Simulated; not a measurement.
# C2H6FNSi: results and run times by method

C2H6FNSi (SMILES N=C(F)C[SiH3]) has 11 atoms, and is taken here as neutral and with spin multiplicity 1. A run at the CCSD(T)/def2-TZVPP level (250 basis functions) needed 2.5 min, on 4 threads of an Arm Neoverse V1.

Neighbour distances include: Si–C 1.89 Å, C–F 1.36 Å, C–N 1.25 Å, C–C 1.48 Å. Single points, run with an electronic-structure code. Each one ran with 4 threads of an Arm Neoverse V1.

| Method | Basis | Energy (hartree) | Correlation energy (hartree) | HOMO–LUMO gap (eV) | Dipole (D) | Wall time | Notes |
| --- | --- | --- | --- | --- | --- | --- | --- |
| LDA | def2-TZVPP (250 functions) | −521.02037 | – | 5.73 | – | 1.2 s |  |
| revPBE-D4 | def2-TZVPP (250 functions) | −523.89914 | – | 5.89 | – | 1.9 s |  |
| B97M-V | def2-TZVPP (250 functions) | −523.89143 | – | 6.72 | – | 9.0 s |  |
| r²SCAN-D4 | def2-TZVPP (250 functions) | −523.86449 | – | 6.47 | 1.16 | 4.7 s | also forces |
| HSE06-D4 | def2-TZVPP (250 functions) | −523.61762 | – | 7.71 | – | 3.0 s |  |
| PBE0-D4 | def2-TZVPP (250 functions) | −523.63626 | – | 8.50 | – | 2.8 s |  |
| r²SCANh-D4 | def2-TZVPP (250 functions) | −523.85022 | – | 7.45 | – | 4.7 s |  |
| B2PLYP | def2-TZVPP (250 functions) | −523.71870 | – | – | – | 5.5 s | 9 frozen orbitals |
| MP2 | def2-QZVPP (478 functions) | −523.14428 | −0.97350 | – | – | 22 s | 9 frozen orbitals |
| RPA@PBE | def2-TZVPP (250 functions) | −523.56716 | −1.47892 | – | – | 4.9 s | 9 frozen orbitals |
| CCSD(T) | def2-TZVPP (250 functions) | −523.13245 | −0.98093 | – | – | 2.5 min | 9 frozen orbitals |

At the same numerical settings on the same kind of machine, B2PLYP/def2-TZVPP took about 4.4 times as long as LDA/def2-TZVPP, RPA@PBE/def2-TZVPP about 3.9 times and CCSD(T)/def2-TZVPP about 120 times. No ratio to LDA/def2-TZVPP is drawn for r²SCAN-D4/def2-TZVPP or MP2/def2-QZVPP, since the runs differ in settings.

The CCSD(T)/def2-TZVPP run was launched with `dft run in.yaml --threads 4 --pin off --events-out ev --progress --plain --max-ram 10444MiB`.

Each time is the wall time of a single run on a host shared with other jobs, which makes it rough. The program was a development build of December 2026, and later builds may differ in speed. Unless noted, its times include a search for a lower state from other starts. Results belong to these settings; their convergence is not shown here.
